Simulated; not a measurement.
# How long does HSE06 take for AgSi23O48?

The system is a supercell of composition AgSi23O48 with a charge of +1 per cell. A run at the HSE06 level (72 atoms, 1×1×1 shifted k mesh) needed 78 s, on one NVIDIA GB300 GPU and 8 threads of an Arm Neoverse V2.

Cell: 72 atoms, edges of 9.902, 9.902 and 10.886 Å, angles of 90°, 90° and 120°, 12.84 Å³ per atom. Single points with forces, populations and analysis of states, computed with an electronic-structure code. Settings: a 1×1×1 shifted k mesh; spin-polarised; symmetry off. Each run used one NVIDIA GB300 GPU and 8 threads of an Arm Neoverse V2.
- r²SCAN (plane waves to 500 eV with PAW): 9.1 s; gap 0.30 eV, largest force 0.290 eV/Å, net moment 2.00 μB
- HSE06 (plane waves to 420 eV with PAW): 78 s; gap 0.92 eV, largest force 1.425 eV/Å, net moment 2.00 μB

No cost ratio is given, since the runs differ in settings.

The HSE06 run was launched with `dft run in.yaml --threads 8 --pin off --max-ram 118750MiB --runs-dir r --events-out ev --progress --plain --backend cuda --devices 0,`.

Each time is the wall time of a single run on a host shared with other jobs, which makes it rough. Other jobs may have used the GPU too. The program was a development build of December 2026, and later builds may differ in speed. With spin, its times can include a search for a lower state. Gaps lie between the cell's highest filled and lowest empty level on the k mesh. The 1×1×1 mesh is coarse, and a denser one would cost more. Results belong to these settings; their convergence is not shown here.
